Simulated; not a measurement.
# C3H9N3O at 7 levels of theory: results, times and hardware

C3H9N3O (SMILES CN(C)C.[N-]=[N+]=O) has 16 atoms, and is taken here as neutral and with spin multiplicity 1. A run at the B2PLYP/def2-TZVPP level finished in 5.7 s, on 4 threads of an Intel Xeon 6975P-C (Granite Rapids).

Neighbour distances: N–O 1.17 Å, N–N 1.12 Å, C–N 1.44 Å, C–H 1.09 to 1.11 Å. No bond of normal length joins C3H9N and N2O, which come within 3.09 Å. Single points, run with an electronic-structure code. Settings: def2-TZVPP. Each one ran with 4 threads of an Intel Xeon 6975P-C (Granite Rapids).

| Method | Energy (hartree) | Wall time | Notes |
| --- | --- | --- | --- |
| LDA | −356.30164 | 1.2 s |  |
| PBE-D4 | −358.87318 | 2.0 s |  |
| r²SCAN-D4 | −359.08924 | 3.0 s |  |
| B3LYP-D4 | −359.30640 | 2.4 s |  |
| PBE0-D4 | −358.87678 | 2.4 s |  |
| ωB97M-V | −359.13327 | 6.4 s |  |
| B2PLYP | −359.00137 | 5.7 s | 7 frozen orbitals |

On like hardware and at like settings, r²SCAN-D4 took about 1.5 times as long as PBE-D4, ωB97M-V about 3.3 times and B2PLYP about 2.9 times.

The B2PLYP run was launched with `dft run input.yaml --threads 4 --pin off --max-ram 10240MiB --backend cpu --events-out ev --progress --plain --runs-dir out`.

Each time is the wall time of a single run on a host shared with other jobs, which makes it rough. The times of the program are those of a development build of December 2026. Unless noted, its times include a search for a lower state from other starts. Results belong to these settings; their convergence is not shown here.
